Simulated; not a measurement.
# C6H6OSi: results and run times by method

C6H6OSi (SMILES C#CC1=CC(O)=C[SiH2]1) has 14 atoms, and is taken here as neutral and with spin multiplicity 1. A run at the r²SCAN-D4/def2-SVP level (146 basis functions) needed 4.5 s, on 2 threads of an Arm Neoverse V1.

Neighbour distances include: Si–C 1.87 to 1.91 Å, C–O 1.36 Å, C–C 1.20 to 1.45 Å, Si–H 1.46 Å. Single points, run with an electronic-structure code. Each run used 2 threads of an Arm Neoverse V1.
- r²SCAN-D4 (def2-SVP, 146 functions; no search from other starts): 4.5 s; energy −596.34140 hartree, HOMO–LUMO gap 2.75 eV
- HF (STO-3G, 50 functions): 0.38 s; energy −587.23119 hartree

No ratio is drawn from the two times, since the runs differ in settings.

The r²SCAN-D4/def2-SVP run was launched with `dft run input.yaml --threads 2 --pin off --max-ram 5220MiB --events-out events.jsonl --progress --plain --runs-dir runs`.

Each time is the wall time of a single run on a shared host, where other jobs can slow it. The times of the program are those of a development build of December 2026. Unless noted, its times include a search for a lower state from other starts. Results belong to these settings; their convergence is not shown here.
